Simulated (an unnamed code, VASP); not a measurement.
# BaAg2Te2 at 2 levels of theory: results, times and hardware

The system is a crystal of composition BaAg2Te2. A relaxation of cell and atoms at the r²SCAN+rVV10 level (10 atoms, 4×4×4 k mesh) needed 1.9 min in the unnamed code, on 4 threads of an Arm Neoverse V1.

Starting cell: 10 atoms, space group I4/mcm, edges of 7.460 Å, angles of 106.8°, 106.8° and 115°, 31.73 Å³ per atom. Relaxation of cell and atoms, run with the unnamed code. Further output: fields on a grid. Settings: plane waves to 500 eV with PAW; a 4×4×4 k mesh; no spin polarisation. r²SCAN+rVV10 took 1.9 min on 4 threads of an Arm Neoverse V1. Result: relaxed volume 32.39 Å³/atom, gap 0.44 eV.

Starting cell: 10 atoms, space group I4/mcm, edges of 7.487 Å, angles of 115.8°, 115.8° and 97.5°, 31.29 Å³ per atom. Relaxation of cell and atoms, computed with VASP 6.6.1. Settings: plane waves to 500 eV with PAW (Ag, Ba_sv, Te); a 4×4×4 k mesh; no spin polarisation; PBEsol with 1 MPI rank on an Intel Xeon (Emerald Rapids). Result: relaxed volume 32.00 Å³/atom, no gap.

The r²SCAN+rVV10 run was launched with `dft run input.yaml --threads 4 --pin off --max-ram 4608MiB --backend cpu --events-out ev --progress --plain --runs-dir out`.

Times are wall-clock times, each measured once on a shared host, where other jobs can slow it. The unnamed code was a development build of December 2026, and later builds may differ in speed. Gaps are read on the k mesh, which can miss the band edges. Results belong to these settings; their convergence is not shown here.
